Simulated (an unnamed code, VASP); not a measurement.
# Ga12Sb10As2: results and run times by method

The system is an interface cell of composition Ga12Sb10As2. A run at the HSE06 level (24 atoms, 4×3×1 k mesh) took 24 s in the unnamed code, on one NVIDIA GB200 GPU and 8 threads of an Arm Neoverse V2.

Cell: 24 atoms, edges of 4.002, 5.660 and 27.156 Å, angles of 90°. Single point with forces, populations and analysis of states, computed with the unnamed code. Settings: plane waves to 420 eV with PAW; a 4×3×1 k mesh; no spin polarisation. HSE06 took 24 s on one NVIDIA GB200 GPU and 8 threads of an Arm Neoverse V2. Result: no gap, largest force 0.166 eV/Å.

The cell is the same as above. Single point with forces and stress, computed with VASP 6.6.1. Settings: plane waves to 400 eV with PAW (As, Ga_d, Sb); a 6×4×1 k mesh; no spin polarisation; PBEsol. Result: no gap, largest force 0.023 eV/Å.

The HSE06 run was launched with `dft run in.yaml --threads 8 --pin off --max-ram 118750MiB --runs-dir r --events-out ev --progress --plain --backend cuda --devices 0, --max-vram 170GiB`.

Each time is the wall time of a single run on a shared host, where other jobs can slow it. Other jobs may have used the GPU too. The times of the unnamed code are those of a development build of December 2026. Results belong to these settings; their convergence is not shown here.
